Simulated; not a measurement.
# What PBE and B2GP-PLYP cost for C3H5N

C3H5N (SMILES C=C=NC) has 9 atoms, and is taken here as neutral and with spin multiplicity 3, which need not be its ground state. A run at the B2GP-PLYP/def2-SVPD level (120 basis functions) finished in 11 s, on 2 threads of an Arm Neoverse V2. Every run below took under a minute.

Neighbour distances: C–N 1.21 to 1.45 Å, C–C 1.31 Å, C–H 1.08 to 1.09 Å. Single point with forces, run with an electronic-structure code. Settings: 6-31G (46 functions); unrestricted. PBE-D3(BJ) took 1.9 s on 2 threads of an Arm Neoverse V2. Result: energy −171.59527 hartree, dipole 1.39 D.

Another geometry was used too. Neighbour distances: C–N 1.05 to 1.67 Å, C–C 1.56 Å, C–H 1.04 to 1.25 Å. The geometry need not be a minimum. Single point with forces, run with an electronic-structure code. Settings: def2-SVPD (120 functions); unrestricted. B2GP-PLYP (4 frozen orbitals) took 11 s on 2 threads of an Arm Neoverse V2. Result: energy −171.38781 hartree.

The B2GP-PLYP/def2-SVPD run was launched with `dft run in.yaml --threads 2 --pin off --events-out ev --progress --plain --max-ram 4352MiB`.

Each time is the wall time of a single run on a host shared with other jobs, which makes it rough. The program was a development build of December 2026, and later builds may differ in speed. Unless noted, its times include a search for a lower state from other starts. The results hold for the settings shown, and need not be converged.
